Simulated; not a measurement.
# How long does CCSD(T) take for C2H9B2N?

C2H9B2N (SMILES BN(C)BC) has 14 atoms, and is taken here as neutral and with spin multiplicity 1. A run at the CCSD(T)/def2-TZVPP level (281 basis functions) took 3.3 min, on 4 threads of an Arm Neoverse V1. Every run below took under five minutes.

Neighbour distances include: C–N 1.46 Å, B–N 1.41 to 1.43 Å, B–C 1.56 Å, C–H 1.09 to 1.10 Å. Single points, computed with an electronic-structure code. Each run used 4 threads of an Arm Neoverse V1.

| Method | Basis | Energy (hartree) | Correlation energy (hartree) | HOMO–LUMO gap (eV) | Dipole (D) | Wall time | Notes |
| --- | --- | --- | --- | --- | --- | --- | --- |
| PBE-D4 | def2-TZVPP (281 functions) | −185.92955 | – | 5.39 | 1.85 | 3.0 s | also forces |
| r²SCAN-D4 | def2-TZVPP (281 functions) | −186.08110 | – | 5.98 | 1.81 | 5.0 s | also forces |
| B3LYP-D4 | def2-TZVPP (281 functions) | −186.23805 | – | 7.19 | 1.74 | 4.9 s | also forces |
| PBE0-D4 | def2-TZVPP (281 functions) | −185.96680 | – | 7.63 | – | 3.1 s |  |
| ωB97X-V | def2-TZVPP (281 functions) | −186.15132 | – | 12.19 | – | 8.5 s |  |
| B2PLYP | def2-TZVPP (281 functions) | −186.02493 | – | – | – | 6.0 s | 5 frozen orbitals |
| MP2 | def2-QZVPP (555 functions) | −185.74898 | −0.81672 | – | – | 29 s | 5 frozen orbitals |
| CCSD(T) | def2-TZVPP (281 functions) | −185.77591 | −0.85286 | – | – | 3.3 min | 5 frozen orbitals |

At the same numerical settings on the same kind of machine, r²SCAN-D4/def2-TZVPP took about 1.7 times as long as PBE-D4/def2-TZVPP, and B3LYP-D4/def2-TZVPP about 1.6 times. No ratio to PBE-D4/def2-TZVPP is drawn for the other higher levels, since the runs differ in settings.

The CCSD(T)/def2-TZVPP run was launched with `dft run in.yaml --threads 4 --pin off --events-out ev --progress --plain --max-ram 10444MiB`.

Each time is the wall time of a single run on a shared host, where other jobs can slow it. The program was a development build of December 2026, and later builds may differ in speed. Unless noted, its times include a search for a lower state from other starts. Results belong to these settings; their convergence is not shown here.
